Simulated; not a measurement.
# Si5H12O4 at 3 levels of theory: results, times and hardware

Si5H12O4 has 21 atoms, and is taken here as neutral and with spin multiplicity 1. A geometry optimisation at the PBE0-D4/6-31G level (125 basis functions) needed 2.6 min, on 4 threads of an Arm Neoverse V1.

Neighbour distances at the start: Si–O 1.68 Å, Si–H 1.46 Å. Geometry optimisations, computed with an electronic-structure code.

| Method | Basis | Energy (hartree) | Dipole (D) | Wall time | Hardware |
| --- | --- | --- | --- | --- | --- |
| revPBE-D4 | STO-3G (77 functions) | −1734.45912 | 0.58 | 4.1 min | 1 thread, Arm Neoverse V2 |
| HF | STO-3G (77 functions) | −1730.62065 | 0.22 | 2.2 min | 1 thread, Intel Xeon Platinum 8488C (Sapphire Rapids) |
| PBE0-D4 | 6-31G (125 functions) | −1754.54846 | 0.10 | 2.6 min | 4 threads, Arm Neoverse V1 |

No ratio to revPBE-D4/STO-3G is drawn for PBE0-D4/6-31G, since the runs differ in hardware and settings.

The PBE0-D4/6-31G run was launched with `dft run input.yaml --threads 4 --pin off --max-ram 5120MiB --backend cpu --events-out ev --progress --plain --runs-dir out`.

Times are wall-clock times, each measured once on a shared host, where other jobs can slow it. The times of the program are those of a development build of December 2026. Unless noted, its times include a search for a lower state from other starts. The results hold for the settings shown, and need not be converged.
